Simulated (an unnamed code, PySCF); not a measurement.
# What r²SCAN and CCSD(T) cost for C5H9ClSi

C5H9ClSi (SMILES CC1C=C(Cl)C[SiH2]1) has 16 atoms, and is taken here as neutral and with spin multiplicity 1. A run at the CCSD(T)/def2-SVP level (151 basis functions) needed 29 s in the unnamed code, on 4 threads of an Arm Neoverse V2.

Neighbour distances include: C–Cl 1.75 Å, Si–C 1.91 to 1.92 Å, C–C 1.34 to 1.54 Å, Si–H 1.49 Å. Single points, run with the unnamed code. Each one ran with 4 threads of an Arm Neoverse V2.
- MP2 (def2-TZVPP, 365 functions; 15 frozen orbitals): 11 s; energy −944.23581 hartree, correlation energy −1.14428 hartree
- CCSD(T) (def2-SVP, 151 functions; 15 frozen orbitals): 29 s; energy −943.64681 hartree, correlation energy −1.02815 hartree

No cost ratio is given, since the runs differ in settings.

Another geometry was used too. Neighbour distances include: C–Cl 1.74 Å, Si–C 1.91 to 1.92 Å, C–C 1.32 to 1.53 Å, Si–H 1.46 Å. NMR calculation with field gradients, run with PySCF 2.14.0 (with in-house routines). Settings: pcSseg-1 (178 functions); density fitting; PBE0. Result: mean C shielding 114.9 ppm, mean H shielding 29.00 ppm, HOMO–LUMO gap 7.22 eV.

Neighbour distances include: C–Cl 1.74 Å, Si–C 1.91 to 1.92 Å, C–C 1.32 to 1.53 Å, Si–H 1.46 Å. Single point, computed with the unnamed code. Settings: def2-SVP (151 functions); no search from other starts. r²SCAN-D4 took 2.1 s on 4 threads of an Arm Neoverse V2. Result: energy −945.07620 hartree.

The CCSD(T)/def2-SVP run was launched with `dft run input.yaml --threads 4 --pin off --max-ram 7830MiB --events-out events.jsonl --progress --plain --runs-dir runs`.

Each time is the wall time of a single run on a shared host, where other jobs can slow it. The unnamed code was a development build of December 2026, and later builds may differ in speed. Unless noted, its times include a search for a lower state from other starts. The results hold for the settings shown, and need not be converged.
